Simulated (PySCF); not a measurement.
# C5H7N at 4 levels of theory: results, times and hardware

C5H7N (SMILES N#CC1CCC1) has 13 atoms, and is taken here as neutral and with spin multiplicity 1. An NMR calculation at the PBE0/pcSseg-2 level (314 basis functions) needed 44 s in PySCF, on 1 thread of an Arm Neoverse V1. Every run below took under a minute.

Neighbour distances: C–N 1.15 Å, C–C 1.45 to 1.55 Å, C–H 1.09 Å. NMR calculations, computed with PySCF 2.14.0 (with in-house routines). Settings: pcSseg-2 (314 functions); density fitting. Each run used 1 thread of an Arm Neoverse V1.
- KT3: 56 s; mean C shielding 135.9 ppm, mean H shielding 29.27 ppm, HOMO–LUMO gap 6.99 eV
- B97-2: 36 s; mean C shielding 138.0 ppm, mean H shielding 29.40 ppm, HOMO–LUMO gap 8.91 eV
- PBE0 (also field gradients): 44 s; mean C shielding 138.5 ppm, mean H shielding 29.29 ppm, HOMO–LUMO gap 9.17 eV
- ωB97X-D: 49 s; mean C shielding 139.0 ppm, mean H shielding 29.46 ppm, HOMO–LUMO gap 12.74 eV

With matching settings and hardware, ωB97X-D took about 0.86 times as long as KT3. A ratio under one can come from fewer iterations or a quieter host. No ratio to KT3 is drawn for B97-2 or PBE0, because of different settings or possibly different loads on the hosts.

Each time is the wall time of a single run on a host shared with other jobs, which makes it rough. The results hold for the settings shown, and need not be converged.
